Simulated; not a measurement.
# The cost of calculations on CH3Cl2FMoO2

CH3Cl2FMoO2 has 10 atoms, and is taken here with a charge of +1 and with spin multiplicity 2. A run at the PBE0/def2-SVPD level (201 basis functions) took 33 s, on 2 threads of an Arm Neoverse V2. Every run below took under a minute.

Neighbour distances include: Mo–Cl 2.31 Å, Mo–F 1.85 Å, Mo–O 1.64 to 1.83 Å, C–O 1.39 Å. Single point, run with an electronic-structure code. Settings: def2-SVPD (201 functions); unrestricted; core potential. PBE0 took 33 s on 2 threads of an Arm Neoverse V2. Result: energy −1277.49160 hartree.

Another geometry was used too. Neighbour distances include: Mo–Cl 2.29 to 2.30 Å, Mo–F 1.86 Å, Mo–O 1.64 to 1.83 Å, C–O 1.40 Å. Single point with forces, run with an electronic-structure code. Settings: def2-mTZVP (172 functions); unrestricted; core potential. SVWN5 took 18 s on 4 threads of an Arm Neoverse V2. Result: energy −1273.64641 hartree.

The PBE0/def2-SVPD run was launched with `dft run input.yaml --threads 2 --pin off --max-ram 6090MiB --events-out events.jsonl --progress --plain --runs-dir runs`.

Times are wall-clock times, each measured once on a host shared with other jobs, which makes it rough. The times of the program are those of a development build of December 2026. Unless noted, its times include a search for a lower state from other starts. Results belong to these settings; their convergence is not shown here.
